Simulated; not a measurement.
# How long does r²SCAN take for GaSi2H4OF?

GaSi2H4OF (SMILES [F][Ga]1[SiH2]O[SiH2]1) has 9 atoms, and is taken here as neutral and with spin multiplicity 1. A run at the r²SCAN-D4/def2-SVP level (116 basis functions) finished in 1.2 s, on 2 threads of an Intel Xeon 6975P-C (Granite Rapids). Every run below took under ten seconds.

Neighbour distances: Ga–Si 2.56 Å, Ga–F 1.82 Å, Si–O 1.64 Å, Si–H 1.47 Å. Single points, run with an electronic-structure code. Each one ran with 2 threads of an Intel Xeon 6975P-C (Granite Rapids).
- r²SCAN-D4 (def2-SVP, 116 functions; no search from other starts): 1.2 s; energy −2680.68338 hartree, HOMO–LUMO gap 3.06 eV
- HF (STO-3G, 50 functions): 0.58 s; energy −2646.26171 hartree

No cost ratio is given, since the runs differ in settings.

The r²SCAN-D4/def2-SVP run was launched with `dft run input.yaml --threads 2 --pin off --max-ram 4350MiB --events-out events.jsonl --progress --plain --runs-dir runs`.

Times are wall-clock times, each measured once on a shared host, where other jobs can slow it. The program was a development build of December 2026, and later builds may differ in speed. Unless noted, its times include a search for a lower state from other starts. Results belong to these settings; their convergence is not shown here.
